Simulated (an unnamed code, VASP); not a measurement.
# How long does r²SCAN take for PtF2?

The system is a crystal of composition PtF2. A run at the r²SCAN level (6 atoms, 7×7×10 k mesh) took 8.4 min in VASP, with 1 MPI rank on an Intel Xeon.

Starting cell: 6 atoms, space group P4_2/mnm, edges of 4.601, 4.601 and 3.144 Å, angles of 90°, 11.10 Å³ per atom. Relaxation of cell and atoms, run with the unnamed code. Settings: plane waves to 420 eV with PAW; a 3×3×4 k mesh; no spin polarisation; PBE. Result: relaxed volume 14.70 Å³/atom, no gap.

Another cell: 6 atoms, space group P4_2/mnm, edges of 4.936, 4.936 and 3.370 Å, angles of 90°, 13.68 Å³ per atom. Single point with forces and stress, run with VASP 6.6.1. Settings: plane waves to 660 eV with PAW (F, Pt); a 7×7×10 k mesh; no spin polarisation. r²SCAN took 8.4 min with 1 MPI rank on an Intel Xeon. Result: no gap, pressure 8.1 GPa, largest force 0.111 eV/Å.

The time of r²SCAN includes a first step with PBE, which took 1.9 min.

Each step of the r²SCAN run was launched with `mpirun -np 1 vasp_std > vasp.out`.

Each time is the wall time of a single run on a host shared with other jobs, which makes it rough. The unnamed code was a development build of December 2026. The 3×3×4 mesh is coarse, and a denser one would cost more. Results belong to these settings; their convergence is not shown here.
